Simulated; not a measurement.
# How long does CCSD(T) take for B2N2H4Cl2F2?

B2N2H4Cl2F2 (SMILES [NH3+][B-](Cl)(Cl)[NH+]=[B-](F)F) has 12 atoms, and is taken here as neutral and with spin multiplicity 1. A run at the CCSD(T)/def2-SVP level (140 basis functions) finished in 50 s, on 2 threads of an Intel Xeon Platinum 8375C (Ice Lake).

Neighbour distances: B–Cl 1.85 to 1.86 Å, B–F 1.33 to 1.35 Å, B–N 1.39 to 1.62 Å, N–H 1.01 to 1.03 Å. Single points, computed with an electronic-structure code. Hardware for each run: 2 threads of an Intel Xeon Platinum 8375C (Ice Lake).
- MP2 (def2-TZVPP, 326 functions; 16 frozen orbitals): 19 s; energy −1280.49433 hartree, correlation energy −1.50892 hartree
- CCSD(T) (def2-SVP, 140 functions; 16 frozen orbitals): 50 s; energy −1279.46979 hartree, correlation energy −1.22689 hartree

No cost ratio is given, since the runs differ in settings.

Another geometry was used too. Neighbour distances: B–Cl 1.83 to 1.85 Å, B–F 1.32 to 1.34 Å, B–N 1.38 to 1.63 Å, N–H 1.01 to 1.02 Å. Single point, run with an electronic-structure code. Settings: def2-SVP (140 functions); no search from other starts. r²SCAN-D4 took 2.7 s on 2 threads of an Intel Xeon Platinum 8375C (Ice Lake). Result: energy −1281.23953 hartree, HOMO–LUMO gap 6.90 eV.

The CCSD(T)/def2-SVP run was launched with `dft run input.yaml --threads 2 --pin off --max-ram 6090MiB --events-out events.jsonl --progress --plain --runs-dir runs`.

Times are wall-clock times, each measured once on a shared host, where other jobs can slow it. The program was a development build of December 2026, and later builds may differ in speed. Unless noted, its times include a search for a lower state from other starts. Results belong to these settings; their convergence is not shown here.
